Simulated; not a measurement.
# How long does B3LYP take for BSiNH7O2F?

BSiNH7O2F has 13 atoms, and is taken here as neutral and with spin multiplicity 1. A geometry optimisation at the B3LYP/def2-SVP level (123 basis functions) took 27 s, on 4 threads of an Arm Neoverse V2.

Neighbour distances at the start include: Si–O 1.67 Å, B–F 1.33 Å, B–O 1.35 Å, B–N 1.49 Å. No bond of normal length joins BNH3OF and SiH4O, which come within 2.26 Å. Geometry optimisation, computed with an electronic-structure code. Settings: def2-SVP (123 functions). B3LYP took 27 s on 4 threads of an Arm Neoverse V2. Result: energy −623.47026 hartree, dipole 3.89 D.

Neighbour distances at the start include: Si–O 1.68 Å, B–F 1.34 Å, B–O 1.39 Å, B–N 1.40 Å. No bond of normal length joins BNH3OF and SiH4O, which come within 2.21 Å. Geometry optimisation, computed with an electronic-structure code. Settings: def2-SVP (123 functions). LDA took 15 s on 4 threads of an Intel Xeon Platinum 8488C (Sapphire Rapids). Result: energy −619.80627 hartree, dipole 2.28 D.

The B3LYP run was launched with `dft run input.yaml --threads 4 --pin off --max-ram 5120MiB --backend cpu --events-out ev --progress --plain --runs-dir out`.

Each time is the wall time of a single run on a host shared with other jobs, which makes it rough. The times of the program are those of a development build of December 2026. Unless noted, its times include a search for a lower state from other starts. Results belong to these settings; their convergence is not shown here.
